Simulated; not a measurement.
# CH4FOSi: results and run times by method

CH4FOSi has 8 atoms, and is taken here with a charge of +1 and with spin multiplicity 1. A run at the r²SCAN-D4/def2-SVP level (80 basis functions) finished in 3.6 s, on 1 thread of an AMD EPYC (Zen 3). Every run below took under ten seconds.

Neighbour distances: Si–F 1.58 Å, Si–O 2.10 Å, C–O 1.12 Å, Si–H 1.44 Å. No bond of normal length joins CH2FOSi, H and H, which come within 0.81 Å. Single points, run with an electronic-structure code. Hardware for each run: 1 thread of an AMD EPYC (Zen 3).
- r²SCAN-D4 (def2-SVP, 80 functions; no search from other starts): 3.6 s; energy −504.33496 hartree, HOMO–LUMO gap 6.97 eV
- HF (STO-3G, 28 functions): 0.42 s; energy −496.94012 hartree

No cost ratio is given, since the runs differ in settings.

The r²SCAN-D4/def2-SVP run was launched with `dft run input.yaml --threads 1 --pin off --max-ram 2610MiB --events-out events.jsonl --progress --plain --runs-dir runs`.

Times are wall-clock times, each measured once on a shared host, where other jobs can slow it. The program was a development build of December 2026, and later builds may differ in speed. Unless noted, its times include a search for a lower state from other starts. The results hold for the settings shown, and need not be converged.
